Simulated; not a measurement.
# The cost of calculations on CH3BFNO

CH3BFNO has 8 atoms, and is taken here as neutral and with spin multiplicity 1. A run at the CCSD(T)/def2-TZVPP level (197 basis functions) finished in 30 s, on 2 threads of an AMD EPYC 9R45 (Zen 5).

Neighbour distances include: B–F 1.31 Å, C–O 1.44 Å, B–O 1.39 Å, C–N 1.45 Å. Single points, run with an electronic-structure code. Hardware for each run: 2 threads of an AMD EPYC 9R45 (Zen 5).

| Method | Basis | Energy (hartree) | Correlation energy (hartree) | HOMO–LUMO gap (eV) | Dipole (D) | Wall time | Notes |
| --- | --- | --- | --- | --- | --- | --- | --- |
| LDA | def2-TZVPP (197 functions) | −292.56714 | – | 6.71 | – | 0.55 s |  |
| revPBE-D4 | def2-TZVPP (197 functions) | −294.73062 | – | 6.56 | – | 0.80 s |  |
| B97M-V | def2-TZVPP (197 functions) | −294.75511 | – | 7.23 | – | 3.2 s |  |
| r²SCAN-D4 | def2-TZVPP (197 functions) | −294.66507 | – | 7.69 | 2.95 | 1.9 s | also forces |
| HSE06-D4 | def2-TZVPP (197 functions) | −294.48346 | – | 8.09 | – | 1.2 s |  |
| PBE0-D4 | def2-TZVPP (197 functions) | −294.49741 | – | 8.86 | – | 1.1 s |  |
| r²SCANh-D4 | def2-TZVPP (197 functions) | −294.65010 | – | 8.45 | – | 1.8 s |  |
| PBE-QIDH | def2-TZVPP (197 functions) | −294.45446 | – | – | – | 2.2 s | 5 frozen orbitals |
| MP2 | def2-QZVPP (375 functions) | −294.31456 | −1.01494 | – | – | 7.5 s | 5 frozen orbitals |
| RPA@PBE | def2-TZVPP (197 functions) | −294.68134 | −1.45072 | – | – | 1.8 s | 5 frozen orbitals |
| CCSD(T) | def2-TZVPP (197 functions) | −294.27745 | −0.99142 | – | – | 30 s | 5 frozen orbitals |

On like hardware and at like settings, PBE-QIDH/def2-TZVPP took about 0.70 times as long as B97M-V/def2-TZVPP, RPA@PBE/def2-TZVPP about 0.55 times and CCSD(T)/def2-TZVPP about 9.3 times. A ratio under one can come from fewer iterations or a quieter host. No ratio to B97M-V/def2-TZVPP is drawn for MP2/def2-QZVPP, since the runs differ in settings.

The CCSD(T)/def2-TZVPP run was launched with `dft run in.yaml --threads 2 --pin off --events-out ev --progress --plain --max-ram 4352MiB`.

Times are wall-clock times, each measured once on a shared host, where other jobs can slow it. The program was a development build of December 2026, and later builds may differ in speed. Unless noted, its times include a search for a lower state from other starts. Results belong to these settings; their convergence is not shown here.
